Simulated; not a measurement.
# C3H9Cl2Ta at 3 levels of theory: results, times and hardware

C3H9Cl2Ta has 15 atoms, and is taken here with a charge of −1 and with spin multiplicity 2. A run at the PBE0-D4/def2-TZVPD level (327 basis functions) needed 4.5 min, on 4 threads of an Arm Neoverse V1. Every run below took under five minutes.

Neighbour distances: Ta–Cl 2.34 Å, Ta–C 2.14 Å, C–H 1.10 to 1.11 Å. Single points, run with an electronic-structure code. Settings: def2-TZVPD (327 functions); unrestricted; no search from other starts; core potential. Hardware for each run: 4 threads of an Arm Neoverse V1.
- PBE-D4 (started from an earlier run): 66 s; energy −1096.88374 hartree
- revPBE-D4 (started from an earlier run): 42 s; energy −1097.27985 hartree
- PBE0-D4: 4.5 min; energy −1096.93903 hartree

No ratio to PBE-D4 is drawn for PBE0-D4, since the runs differ in settings. The highest filled level lies above zero in at least one run, where the extra charge is then held only by the finite basis.

The PBE0-D4 run was launched with `dft run in.yaml --threads 4 --pin off --events-out ev --progress --plain --max-ram 4787MiB`.

Each time is the wall time of a single run on a shared host, where other jobs can slow it. The times of the program are those of a development build of December 2026. Results belong to these settings; their convergence is not shown here.
